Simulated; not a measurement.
Timings for GaN2H3: HF and r²SCAN

GaN2H3 has 6 atoms, and is taken here as neutral and with spin multiplicity 1. A run at the r²SCAN-D4/def2-SVP level (75 basis functions) needed 0.77 s, on 2 threads of an Intel Xeon 6975P-C (Granite Rapids). Every run below took under ten seconds.

Neighbour distances: Ga–N 1.91 to 2.36 Å, N–N 1.46 Å, N–H 1.02 Å. Single points, run with an electronic-structure code. Each one ran with 2 threads of an Intel Xeon 6975P-C (Granite Rapids).

Method     Basis                    Energy (hartree)  HOMO–LUMO gap (eV)  Wall time  Notes
r²SCAN-D4  def2-SVP (75 functions)  −2035.72766       4.43                0.77 s     no search from other starts
HF         STO-3G (31 functions)    −2010.02709       –                   0.28 s

No cost ratio is given, since the runs differ in settings.

The r²SCAN-D4/def2-SVP run was launched with:
    dft run input.yaml --threads 2 --pin off --max-ram 4350MiB --events-out events.jsonl --progress --plain --runs-dir runs

Each time is the wall time of a single run on a host shared with other jobs, which makes it rough. The program was a development build of December 2026, and later builds may differ in speed. Unless noted, its times include a search for a lower state from other starts. Results belong to these settings; their convergence is not shown here.
